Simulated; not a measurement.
What PBE0 and CCSD(T) cost for GeSiHF2

GeSiHF2 has 5 atoms, and is taken here with a charge of +1 and with spin multiplicity 1. A run at the CCSD(T)/def2-TZVP level (153 basis functions) finished in 25 s, on 1 thread of an Intel Xeon 6975P-C (Granite Rapids).

Neighbour distances: Ge–F 2.03 Å, Si–F 1.61 to 1.80 Å, Ge–H 1.59 Å. Single points, computed with an electronic-structure code. Each run used 1 thread of an Intel Xeon 6975P-C (Granite Rapids).

Method   Basis                       Energy (hartree)  Correlation energy (hartree)  HOMO–LUMO gap (eV)  Wall time  Notes
PBE0     def2-TZVPD (186 functions)  −2566.08037       –                             4.66                5.7 s      also forces
CCSD(T)  def2-TZVP (153 functions)   −2564.51247       −0.84399                      –                   25 s       16 frozen orbitals

No cost ratio is given, since the runs differ in settings.

The CCSD(T)/def2-TZVP run was launched with:
    dft run input.yaml --threads 1 --pin off --max-ram 2610MiB --events-out events.jsonl --progress --plain --runs-dir runs

Each time is the wall time of a single run on a host shared with other jobs, which makes it rough. The program was a development build of December 2026, and later builds may differ in speed. Unless noted, its times include a search for a lower state from other starts. Results belong to these settings; their convergence is not shown here.
